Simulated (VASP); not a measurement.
# What PBE and r²SCAN cost for CaCN2

The system is a periodic cell of composition CaCN2. A run at the r²SCAN level (4 atoms, 4×4×4 k mesh) took 5.3 min in VASP, with 1 MPI rank on an Intel Xeon.

Cell: 4 atoms, edges of 5.341 Å, angles of 40.5°, 14.47 Å³ per atom. Single points with forces and stress, run with VASP 6.6.1. Settings: a 4×4×4 k mesh; no spin polarisation. Each run used 1 MPI rank on an Intel Xeon.
- PBE (plane waves to 600 eV with PAW (C, Ca_sv, N)): 98 s; gap 3.57 eV, pressure 4.9 GPa, largest force 2.288 eV/Å
- r²SCAN (plane waves to 660 eV with PAW (C, Ca_sv, N)): 5.3 min; gap 3.93 eV, pressure 2.7 GPa, largest force 1.811 eV/Å

No cost ratio is given, since the runs differ in settings. The forces show that the atoms are well away from equilibrium. The time of r²SCAN includes a first step with PBE, which took 89 s.

Each step of the r²SCAN run was launched with `mpirun -np 1 vasp_std > vasp.out`.

Each time is the wall time of a single run on a host shared with other jobs, which makes it rough. Gaps are read on the k mesh, which can miss the band edges. Results belong to these settings; their convergence is not shown here.
